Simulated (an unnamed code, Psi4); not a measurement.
C2H2O: results and run times by method

C2H2O (SMILES [CH]C=O) has 5 atoms, and is taken here as neutral and with spin multiplicity 3, which need not be its ground state.

Neighbour distances: C–O 1.23 Å, C–C 1.39 Å, C–H 1.08 to 1.09 Å. Single points, computed with the unnamed code. Settings: STO-3G (17 functions); unrestricted. Each one ran with 1 thread of an Arm Neoverse V1.

Method    Energy (hartree)  Correlation energy (hartree)  Wall time  Notes
BLYP      −150.39855        –                             1.5 s
PBE       −150.28746        –                             1.7 s
r²SCAN    −150.40830        –                             3.9 s
HF        −149.69208        –                             0.14 s
B3LYP     −150.45521        –                             1.9 s
HSE06     −150.30264        –                             2.4 s
PBE0      −150.31020        –                             1.8 s
B2PLYP    −150.23849        –                             2.0 s      3 frozen orbitals
MP2       −149.78543        −0.09334                      0.16 s     3 frozen orbitals
RPA@PBE   −149.90813        −0.27801                      1.9 s      3 frozen orbitals
CCSD(T)   −149.83753        −0.14545                      0.34 s     3 frozen orbitals
CCSDT     −149.83875        −0.14667                      1.6 s      3 frozen orbitals
CCSDT(Q)  −149.83904        −0.14696                      2.0 s      3 frozen orbitals
CCSDTQ    −149.83901        −0.14693                      96 s       3 frozen orbitals
full CI   −149.83901        –                             76 s       3 frozen orbitals

No ratio to PBE is drawn for the higher levels, because of different settings or searches for a lower state. ⟨S²⟩ of the unrestricted determinant reaches 2.32, against 2.00 for a pure spin state. CCSDTQ lies 1.48 millihartree below CCSD(T).

The geometry is the same as above. Single points, run with Psi4 1.11. Settings: unrestricted.

Method      Basis                        Energy (hartree)  Correlation energy (hartree)  Dipole (D)  Notes
B97-D3(BJ)  aug-pcseg-0 (45 functions)   −151.99255        –                             1.84        Cholesky decomposition
revM06-L    cc-pV(T+d)Z (118 functions)  −152.47734        –                             1.81        also forces
ωB97X-V     def2-TZVP (105 functions)    −152.49213        –                             1.90
DSD-PBEP86  def2-TZVP (105 functions)    −152.28194        –                             –           3 frozen orbitals; density fitting for correlation
MP3         def2-TZVP (105 functions)    −152.20347        −0.48315                      –           3 frozen orbitals

No ratio to B97-D3(BJ)/aug-pcseg-0 is drawn for the higher levels, since the runs differ in hardware and settings. ⟨S²⟩ of the unrestricted determinant reaches 2.19, against 2.00 for a pure spin state.

The MP3/def2-TZVP run was launched with:
    python run.py

Each time is the wall time of a single run on a host shared with other jobs, which makes it rough. The times of the unnamed code are those of a development build of December 2026. Unless noted, its times include a search for a lower state from other starts. Results belong to these settings; their convergence is not shown here.
